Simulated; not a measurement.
# What r²SCAN and CCSD(T) cost for C5H10FN

C5H10FN (SMILES NC1CCCC1F) has 17 atoms, and is taken here as neutral and with spin multiplicity 1. A run at the CCSD(T)/def2-SVP level (148 basis functions) needed 40 s, on 4 threads of an Arm Neoverse V1. Every run below took under a minute.

Neighbour distances include: C–F 1.40 Å, C–N 1.46 Å, C–C 1.53 to 1.55 Å, N–H 1.02 Å. Single points, computed with an electronic-structure code. Hardware for each run: 4 threads of an Arm Neoverse V1.

| Method | Basis | Energy (hartree) | Correlation energy (hartree) | HOMO–LUMO gap (eV) | Dipole (D) | Wall time | Notes |
| --- | --- | --- | --- | --- | --- | --- | --- |
| PBE0 | def2-SVPD (223 functions) | −350.52290 | – | 7.89 | 1.91 | 6.0 s | also forces |
| MP2 | def2-TZVPP (357 functions) | −350.49798 | −1.31470 | – | – | 11 s | 7 frozen orbitals |
| CCSD(T) | def2-SVP (148 functions) | −349.93736 | −1.15414 | – | – | 40 s | 7 frozen orbitals |

No ratio to PBE0/def2-SVPD is drawn for MP2/def2-TZVPP or CCSD(T)/def2-SVP, since the runs differ in settings.

Another geometry was used too. Neighbour distances include: C–F 1.38 Å, C–N 1.45 Å, C–C 1.53 to 1.54 Å, N–H 1.01 Å. Single point, computed with an electronic-structure code. Settings: def2-SVP (148 functions); no search from other starts. r²SCAN-D4 took 2.2 s on 4 threads of an Arm Neoverse V1. Result: energy −350.68556 hartree.

The CCSD(T)/def2-SVP run was launched with `dft run input.yaml --threads 4 --pin off --max-ram 7830MiB --events-out events.jsonl --progress --plain --runs-dir runs`.

Times are wall-clock times, each measured once on a shared host, where other jobs can slow it. The times of the program are those of a development build of December 2026. Unless noted, its times include a search for a lower state from other starts. The results hold for the settings shown, and need not be converged.
